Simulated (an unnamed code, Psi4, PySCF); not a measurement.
# How long does CCSDT(Q) take for CH2F2?

CH2F2 has 5 atoms, and is taken here as neutral and with spin multiplicity 1. A run at the CCSDT(Q)/cc-pVTZ level (118 basis functions) finished in 67 s in the unnamed code, on one NVIDIA H100 GPU and 2 threads of an AMD EPYC 7R13 (Zen 3).

Neighbour distances: C–F 1.36 Å, C–H 1.09 Å. Single points, computed with the unnamed code.

| Method | Basis | Energy (hartree) | Correlation energy (hartree) | HOMO–LUMO gap (eV) | Wall time | Hardware | Notes |
| --- | --- | --- | --- | --- | --- | --- | --- |
| BLYP | cc-pVQZ (225 functions) | −239.07021 | – | – | 4.2 s | 1 × NVIDIA H100 + 2 threads, AMD EPYC 7R13 (Zen 3) |  |
| PBE | cc-pVQZ (225 functions) | −238.86027 | – | 8.56 | 3.3 s | 1 × NVIDIA H100 + 2 threads, AMD EPYC 7R13 (Zen 3) |  |
| r²SCAN | cc-pVQZ (225 functions) | −238.99304 | – | – | 3.2 s | 1 × NVIDIA H100 + 2 threads, AMD EPYC 7R13 (Zen 3) |  |
| HF | cc-pVQZ (225 functions) | −238.01359 | – | – | 2.6 s | 1 thread, AMD EPYC 7R13 (Zen 3) | unrestricted |
| B3LYP | cc-pVQZ (225 functions) | −239.10436 | – | – | 3.5 s | 1 × NVIDIA H100 + 2 threads, AMD EPYC 7R13 (Zen 3) |  |
| PBE0 | cc-pVQZ (225 functions) | −238.86196 | – | 11.15 | 3.0 s | 1 × NVIDIA H100 + 2 threads, AMD EPYC 7R13 (Zen 3) |  |
| ωB97M-V | cc-pVQZ (225 functions) | −239.02985 | – | 14.76 | 3.1 s | 1 × NVIDIA H100 + 2 threads, AMD EPYC 7R13 (Zen 3) |  |
| B2PLYP | cc-pVQZ (225 functions) | −238.97673 | – | – | 5.5 s | 1 × NVIDIA H100 + 2 threads, AMD EPYC 7R13 (Zen 3) | 3 frozen orbitals |
| RPA@PBE | cc-pVQZ (225 functions) | −239.11270 | −1.13813 | – | 4.6 s | 1 × NVIDIA H100 + 2 threads, AMD EPYC 7R13 (Zen 3) | 3 frozen orbitals |
| CCSD(T) | cc-pVQZ (225 functions) | −238.77612 | −0.76253 | – | 17 s | 1 × NVIDIA H100 + 2 threads, AMD EPYC 7R13 (Zen 3) | 3 frozen orbitals |
| BCCD(T) | cc-pVQZ (225 functions) | −238.77636 | −0.76277 | – | 11 s | 1 × NVIDIA H100 + 2 threads, AMD EPYC 7R13 (Zen 3) | 3 frozen orbitals |
| CCSDT(Q) | cc-pVTZ (118 functions) | −238.70013 | −0.70617 | – | 67 s | 1 × NVIDIA H100 + 2 threads, AMD EPYC 7R13 (Zen 3) | 3 frozen orbitals |
| CCSDTQ | 6-31G (31 functions) | −238.17108 | −0.34908 | – | 52 s | 1 × NVIDIA H100 + 2 threads, AMD EPYC 7R13 (Zen 3) | 3 frozen orbitals |
| full CI | STO-3G (17 functions) | −234.73659 | – | – | 1.1 s | 1 thread, AMD EPYC 7R13 (Zen 3) | 3 frozen orbitals |

No ratio to PBE/cc-pVQZ is drawn for the higher levels, because of different hardware or settings or a GPU on a shared host.

Neighbour distances at the start: C–F 1.35 Å, C–H 1.09 Å. Geometry optimisations, run with the unnamed code.

| Method | Basis | Energy (hartree) | Correlation energy (hartree) | Dipole (D) | Wall time | Hardware | Notes |
| --- | --- | --- | --- | --- | --- | --- | --- |
| PBE-D4 | def2-TZVPP (121 functions) | −238.85378 | – | 1.79 | 3.7 s | 2 threads, Intel Xeon 6975P-C (Granite Rapids) |  |
| r²SCAN-D4 | def2-TZVPP (121 functions) | −238.98606 | – | 1.84 | 7.2 s | 2 threads, Intel Xeon 6975P-C (Granite Rapids) |  |
| B3LYP-D4 | def2-TZVPP (121 functions) | −239.09867 | – | 1.93 | 5.5 s | 2 threads, Intel Xeon 6975P-C (Granite Rapids) |  |
| B2PLYP | def2-TZVPP (121 functions) | −238.95197 | – | – | 16 s | 2 threads, Intel Xeon 6975P-C (Granite Rapids) | 3 frozen orbitals |
| MP2 | def2-TZVPP (121 functions) | −238.67806 | −0.66937 | – | 16 s | 2 threads, Arm Neoverse N1 | 3 frozen orbitals |
| CCSD(T) | cc-pV(T+d)Z | −238.69930 | −0.70433 | – | 11 min | 4 threads, Intel Xeon at 2.5 GHz (Skylake/Cascade Lake) | 3 frozen orbitals |

No ratio to PBE-D4/def2-TZVPP is drawn for the higher levels, because of different hardware or settings or possibly different numbers of steps.

Neighbour distances: C–F 1.35 Å, C–H 1.09 Å. Single points, computed with Psi4 1.11. Settings: aug-cc-pVDZ (87 functions).

| Method | Energy (hartree) | Correlation energy (hartree) | HOMO–LUMO gap (eV) | Dipole (D) | Hardware | Notes |
| --- | --- | --- | --- | --- | --- | --- |
| PBE | −238.77678 | – | 7.70 | 1.78 | 1 thread, AMD EPYC 7R43 (Zen 3) | also forces |
| r²SCAN | −238.90849 | – | 8.78 | 1.84 | 1 thread, AMD EPYC 7R43 (Zen 3) | also forces |
| HF | −237.93175 | – | 15.50 | 2.18 | 1 thread, Intel Xeon Platinum 8259CL (Cascade Lake) |  |
| HSE06 | −238.80160 | – | 9.34 | 1.91 | 1 thread, Intel Xeon Platinum 8259CL (Cascade Lake) | also forces |
| DSD-PBEP86 | −238.63215 | – | – | – | 1 thread, Intel Xeon Platinum 8259CL (Cascade Lake) | 3 frozen orbitals; density fitting for correlation |
| MP2 | −238.48388 | −0.55213 | – | – | 1 thread, Intel Xeon Platinum 8259CL (Cascade Lake) | 3 frozen orbitals |
| MP3 | −238.49231 | −0.56055 | – | – | 1 thread, Intel Xeon Platinum 8259CL (Cascade Lake) | 3 frozen orbitals |
| CCSD | −238.50040 | −0.56864 | – | – | 1 thread, Intel Xeon Platinum 8259CL (Cascade Lake) | 3 frozen orbitals |

MP2 gives 97 % of the correlation energy of CCSD.

Another geometry was used too. Neighbour distances: C–F 1.35 Å, C–H 1.10 Å. Single points, computed with PySCF 2.14.0 (with in-house routines). Settings: ma-def2-TZVP (117 functions).

| Method | Energy (hartree) | Correlation energy (hartree) | HOMO–LUMO gap (eV) | Dipole (D) | Hardware | Notes |
| --- | --- | --- | --- | --- | --- | --- |
| PBE-D3(BJ) | −238.85492 | – | 7.80 | 1.77 | 1 thread, Arm Neoverse V1 | density fitting |
| r²SCAN-D3(BJ) | −238.98661 | – | 9.06 | 1.83 | 1 thread, Arm Neoverse V1 | density fitting |
| HF | −238.00833 | – | 15.84 | 2.15 | 1 thread, Arm Neoverse V1 | density fitting |
| B3LYP-D3(BJ) | −239.09962 | – | 9.62 | 1.92 | 1 thread, Arm Neoverse V1 | density fitting |
| MP2 | −238.67342 | −0.66502 | – | – | 1 thread, Arm Neoverse V2 | 3 frozen orbitals |
| CCSD(T) | −238.70601 | −0.69761 | – | – | 1 thread, Arm Neoverse V2 | 3 frozen orbitals |

No ratio to PBE-D3(BJ) is drawn for the higher levels, because of different hardware or settings or a very short run. MP2 gives 95 % of the correlation energy of CCSD(T).

The CCSDT(Q)/cc-pVTZ run was launched with `dft run in.yaml --threads 2 --pin off --events-out ev --progress --plain --max-ram 49920MiB --backend cuda --devices 0, --max-vram 37GiB`.

Times are wall-clock times, each measured once on a host shared with other jobs, which makes it rough. Other jobs may have used the GPU too. The unnamed code was a development build of December 2026, and later builds may differ in speed. Unless noted, its times include a search for a lower state from other starts. Results belong to these settings; their convergence is not shown here.
